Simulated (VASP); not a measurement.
# How long does r²SCAN take for CoCu4Al8?

The system is a supercell of composition CoCu4Al8. A run at the r²SCAN level (13 atoms, 3×3×4 k mesh) took 28 min in VASP, with 1 MPI rank on an AMD EPYC (Zen 5).

Cell: 13 atoms, edges of 6.050, 6.050 and 4.887 Å, angles of 90°, 13.76 Å³ per atom. Single points with forces, stress and populations, computed with VASP 6.6.1. Settings: a 3×3×4 k mesh; spin-polarised. Each run used 1 MPI rank on an AMD EPYC (Zen 5).

| Method | Basis | Gap (eV) | Pressure (GPa) | Largest force (eV/Å) | Wall time |
| --- | --- | --- | --- | --- | --- |
| PBE | PAW (Al, Co, Cu), 520 eV | none | 8.6 | 0.025 | 7.6 min |
| PBEsol | PAW (Al, Co, Cu), 520 eV | none | 5.1 | 0.182 | 6.9 min |
| r²SCAN | PAW (Al, Co, Cu), 580 eV | none | 4.5 | 0.239 | 28 min |

No ratio to PBE is drawn for r²SCAN, since the runs differ in settings. The time of r²SCAN includes a first step with PBE, which took 7.9 min.

Each step of the r²SCAN run was launched with `mpirun -np 1 vasp_std > vasp.out`.

Each time is the wall time of a single run on a shared host, where other jobs can slow it. Some runs may not have reached the lowest state. The results hold for the settings shown, and need not be converged.
